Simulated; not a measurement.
C4H4BBrO: results and run times by method

C4H4BBrO (SMILES OC1=CB(Br)C=C1) has 11 atoms, and is taken here as neutral and with spin multiplicity 1. A run at the CCSD(T)/def2-SVP level (136 basis functions) took 23 s, on 2 threads of an AMD EPYC 9R45 (Zen 5). Every run below took under a minute.

Neighbour distances include: B–Br 1.92 Å, C–O 1.34 Å, C–C 1.34 to 1.52 Å, B–C 1.53 to 1.60 Å. Single points, run with an electronic-structure code. Hardware for each run: 2 threads of an AMD EPYC 9R45 (Zen 5).

Method   Basis                       Energy (hartree)  Correlation energy (hartree)  Wall time  Notes
MP2      def2-TZVPP (290 functions)  −2827.08506       −1.22239                      8.1 s      15 frozen orbitals
CCSD(T)  def2-SVP (136 functions)    −2826.33737       −1.07759                      23 s       15 frozen orbitals

No ratio is drawn from the two times, since the runs differ in settings.

Another geometry was used too. Neighbour distances include: B–Br 1.86 Å, C–O 1.34 Å, C–C 1.33 to 1.49 Å, B–C 1.53 to 1.59 Å. Single point, run with an electronic-structure code. Settings: def2-SVP (136 functions); no search from other starts. r²SCAN-D4 took 1.5 s on 2 threads of an AMD EPYC 9R45 (Zen 5). Result: energy −2828.40794 hartree, HOMO–LUMO gap 2.07 eV.

The CCSD(T)/def2-SVP run was launched with:
    dft run input.yaml --threads 2 --pin off --max-ram 5220MiB --events-out events.jsonl --progress --plain --runs-dir runs

Times are wall-clock times, each measured once on a shared host, where other jobs can slow it. The times of the program are those of a development build of December 2026. Unless noted, its times include a search for a lower state from other starts. Results belong to these settings; their convergence is not shown here.
